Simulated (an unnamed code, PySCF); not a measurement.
# CH10O2Si3: results and run times by method

CH10O2Si3 (SMILES C[SiH2]O[SiH2]O[SiH3]) has 16 atoms, and is taken here as neutral and with spin multiplicity 1. A run at the CCSD(T)/def2-SVP level (146 basis functions) needed 24 s in the unnamed code, on 4 threads of an Arm Neoverse V1.

Neighbour distances: Si–O 1.61 to 1.62 Å, Si–C 1.90 Å, Si–H 1.45 to 1.47 Å, C–H 1.09 Å. NMR calculations, run with PySCF 2.14.0 (with in-house routines). Settings: density fitting. Hardware for each run: 1 thread of an Intel Xeon Platinum 8259CL (Cascade Lake).
- OPBE (pcSseg-1, 173 functions; continuum solvent, acetone): mean C shielding 188.1 ppm, mean H shielding 27.80 ppm, HOMO–LUMO gap 6.56 eV
- PBE0 (pcSseg-1, 173 functions; also field gradients): mean C shielding 186.6 ppm, mean H shielding 27.98 ppm, HOMO–LUMO gap 8.51 eV
- ωB97X-D (ANO-RCC-VDZP, 146 functions; continuum solvent, acetone): mean C shielding 190.6 ppm, mean H shielding 28.12 ppm, HOMO–LUMO gap 11.91 eV

No ratio to OPBE/pcSseg-1 is drawn for PBE0/pcSseg-1 or ωB97X-D/ANO-RCC-VDZP, since the runs differ in settings.

Another geometry was used too. Neighbour distances: Si–O 1.65 to 1.67 Å, Si–C 1.88 Å, Si–H 1.48 to 1.49 Å, C–H 1.10 Å. Single points, computed with the unnamed code. Hardware for each run: 4 threads of an Arm Neoverse V1.
- MP2 (def2-TZVPP, 359 functions; 18 frozen orbitals): 9.9 s; energy −1061.56345 hartree, correlation energy −1.01935 hartree
- CCSD(T) (def2-SVP, 146 functions; 18 frozen orbitals): 24 s; energy −1060.88234 hartree, correlation energy −0.89980 hartree

No cost ratio is given, since the runs differ in settings.

Another geometry was used too. Neighbour distances: Si–O 1.61 to 1.63 Å, Si–C 1.90 Å, Si–H 1.45 to 1.47 Å, C–H 1.09 Å. Single point, run with the unnamed code. Settings: def2-SVP (146 functions); no search from other starts. r²SCAN-D4 took 2.4 s on 4 threads of an Arm Neoverse V1. Result: energy −1062.60268 hartree.

The CCSD(T)/def2-SVP run was launched with `dft run input.yaml --threads 4 --pin off --max-ram 7830MiB --events-out events.jsonl --progress --plain --runs-dir runs`.

Times are wall-clock times, each measured once on a shared host, where other jobs can slow it. The unnamed code was a development build of December 2026, and later builds may differ in speed. Unless noted, its times include a search for a lower state from other starts. The results hold for the settings shown, and need not be converged.
